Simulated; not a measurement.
# C3H10AlO at 2 levels of theory: results, times and hardware

C3H10AlO (SMILES CCC[OH+][AlH2]) has 15 atoms, and is taken here with a charge of +1 and with spin multiplicity 1. A run at the r²SCAN-D4/def2-SVP level (124 basis functions) needed 2.8 s, on 2 threads of an Arm Neoverse V1.

Neighbour distances include: Al–O 1.81 Å, C–O 1.46 Å, C–C 1.52 Å, Al–H 1.52 Å. Single points, computed with an electronic-structure code. Hardware for each run: 2 threads of an Arm Neoverse V1.

| Method | Basis | Energy (hartree) | Wall time | Notes |
| --- | --- | --- | --- | --- |
| r²SCAN-D4 | def2-SVP (124 functions) | −437.37901 | 2.8 s | no search from other starts |
| HF | STO-3G (39 functions) | −430.80631 | 0.22 s |  |

No ratio is drawn from the two times, since the runs differ in settings.

The r²SCAN-D4/def2-SVP run was launched with `dft run input.yaml --threads 2 --pin off --max-ram 4350MiB --events-out events.jsonl --progress --plain --runs-dir runs`.

Each time is the wall time of a single run on a host shared with other jobs, which makes it rough. The program was a development build of December 2026, and later builds may differ in speed. Unless noted, its times include a search for a lower state from other starts. Results belong to these settings; their convergence is not shown here.
